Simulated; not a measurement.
The cost of calculations on GeNH5O3

GeNH5O3 (SMILES O=[N+]([O-])O.[GeH4]) has 10 atoms, and is taken here as neutral and with spin multiplicity 1. A run at the MP2/def2-SVPD level (167 basis functions) finished in 13 s, on 1 thread of an Intel Xeon at 2.5 GHz (Skylake/Cascade Lake). Every run below took under a minute.

Neighbour distances: N–O 1.18 to 1.37 Å, Ge–H 1.47 to 1.50 Å, O–H 0.98 Å. No bond of normal length joins NHO3 and GeH4, which come within 2.10 Å. Single points, run with an electronic-structure code. Settings: def2-SVPD (167 functions). Hardware for each run: 1 thread of an Intel Xeon at 2.5 GHz (Skylake/Cascade Lake).

Method                Energy (hartree)  Correlation energy (hartree)  Wall time  Notes
PBE                   −2359.23095       –                             8.4 s
SVWN5                 −2354.64174       –                             5.1 s
HF                    −2356.65226       –                             5.4 s
BHLYP-D4              −2359.63765       –                             14 s
CAM-B3LYP-D3(BJ)-ATM  −2359.84903       –                             17 s
LC-ωPBE               −2359.39352       –                             11 s
MP2                   −2357.68253       −1.03024                      13 s       13 frozen orbitals

With matching settings and hardware, LC-ωPBE took about 1.3 times as long as PBE, and MP2 about 1.6 times.

The MP2 run was launched with:
    dft run run.yaml --threads 1 --pin off --max-ram 2610MiB --events-out events.jsonl --progress --plain --runs-dir runs

Each time is the wall time of a single run on a host shared with other jobs, which makes it rough. The program was a development build of December 2026, and later builds may differ in speed. Unless noted, its times include a search for a lower state from other starts. The results hold for the settings shown, and need not be converged.
